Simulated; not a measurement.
# C2H7AlOSi: results and run times by method

C2H7AlOSi has 12 atoms, and is taken here as neutral and with spin multiplicity 1. A run at the CCSD(T)/def2-TZVPP level (275 basis functions) took 67 s, on 4 threads of an Intel Xeon 6975P-C (Granite Rapids).

Neighbour distances include: Al–Si 2.50 Å, Si–O 1.67 Å, Al–O 1.74 Å, Si–C 1.88 Å. Single points, computed with an electronic-structure code. Each one ran with 4 threads of an Intel Xeon 6975P-C (Granite Rapids).

| Method | Basis | Energy (hartree) | Correlation energy (hartree) | HOMO–LUMO gap (eV) | Dipole (D) | Wall time | Notes |
| --- | --- | --- | --- | --- | --- | --- | --- |
| LDA | def2-TZVPP (275 functions) | −684.23842 | – | 4.92 | – | 1.4 s |  |
| revPBE-D4 | def2-TZVPP (275 functions) | −687.60999 | – | 5.05 | – | 1.8 s |  |
| B97M-V | def2-TZVPP (275 functions) | −687.60330 | – | 5.47 | – | 7.5 s |  |
| r²SCAN-D4 | def2-TZVPP (275 functions) | −687.61807 | – | 5.57 | 2.39 | 3.8 s | also forces |
| BHLYP-D4 | def2-TZVPP (275 functions) | −687.68059 | – | 8.76 | – | 3.0 s |  |
| HSE06-D4 | def2-TZVPP (275 functions) | −687.32129 | – | 6.19 | – | 3.4 s |  |
| PBE0-D4 | def2-TZVPP (275 functions) | −687.34287 | – | 6.95 | – | 3.3 s |  |
| PBE-QIDH | def2-TZVPP (275 functions) | −687.14434 | – | – | – | 6.5 s | 13 frozen orbitals |
| MP2 | def2-QZVPP (521 functions) | −686.57021 | −0.83793 | – | – | 23 s | 13 frozen orbitals |
| RPA@PBE | def2-TZVPP (275 functions) | −686.96024 | −1.31270 | – | – | 7.5 s | 13 frozen orbitals |
| CCSD(T) | def2-TZVPP (275 functions) | −686.56561 | −0.85709 | – | – | 67 s | 13 frozen orbitals |

At the same numerical settings on the same kind of machine, PBE-QIDH/def2-TZVPP took about 4.7 times as long as LDA/def2-TZVPP, RPA@PBE/def2-TZVPP about 5.4 times and CCSD(T)/def2-TZVPP about 48 times. No ratio to LDA/def2-TZVPP is drawn for r²SCAN-D4/def2-TZVPP or MP2/def2-QZVPP, since the runs differ in settings.

The CCSD(T)/def2-TZVPP run was launched with `dft run in.yaml --threads 4 --pin off --events-out ev --progress --plain --max-ram 10444MiB`.

Times are wall-clock times, each measured once on a host shared with other jobs, which makes it rough. The program was a development build of December 2026, and later builds may differ in speed. Unless noted, its times include a search for a lower state from other starts. Results belong to these settings; their convergence is not shown here.
